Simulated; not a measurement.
# How long does CCSD(T) take for C4H9NO2?

C4H9NO2 (SMILES COC1OCC1N) has 16 atoms, and is taken here as neutral and with spin multiplicity 1. A run at the CCSD(T)/def2-SVP level (143 basis functions) took 40 s, on 2 threads of an Intel Xeon Platinum 8488C (Sapphire Rapids). Every run below took under a minute.

Neighbour distances include: C–O 1.39 to 1.44 Å, C–N 1.43 Å, C–C 1.54 to 1.56 Å, N–H 1.02 Å. Single points, run with an electronic-structure code. Hardware for each run: 2 threads of an Intel Xeon Platinum 8488C (Sapphire Rapids).

| Method | Basis | Energy (hartree) | Correlation energy (hartree) | Wall time | Notes |
| --- | --- | --- | --- | --- | --- |
| MP2 | def2-TZVPP (343 functions) | −362.33613 | −1.35858 | 12 s | 7 frozen orbitals |
| CCSD(T) | def2-SVP (143 functions) | −361.74224 | −1.18362 | 40 s | 7 frozen orbitals |

No cost ratio is given, since the runs differ in settings.

Another geometry was used too. Neighbour distances include: C–O 1.39 to 1.43 Å, C–N 1.43 Å, C–C 1.54 to 1.56 Å, N–H 1.01 to 1.02 Å. Single point, computed with an electronic-structure code. Settings: def2-SVP (143 functions); no search from other starts. r²SCAN-D4 took 2.2 s on 2 threads of an Intel Xeon Platinum 8488C (Sapphire Rapids). Result: energy −362.51745 hartree, HOMO–LUMO gap 7.12 eV.

The CCSD(T)/def2-SVP run was launched with `dft run input.yaml --threads 2 --pin off --max-ram 5220MiB --events-out events.jsonl --progress --plain --runs-dir runs`.

Each time is the wall time of a single run on a shared host, where other jobs can slow it. The program was a development build of December 2026, and later builds may differ in speed. Unless noted, its times include a search for a lower state from other starts. The results hold for the settings shown, and need not be converged.
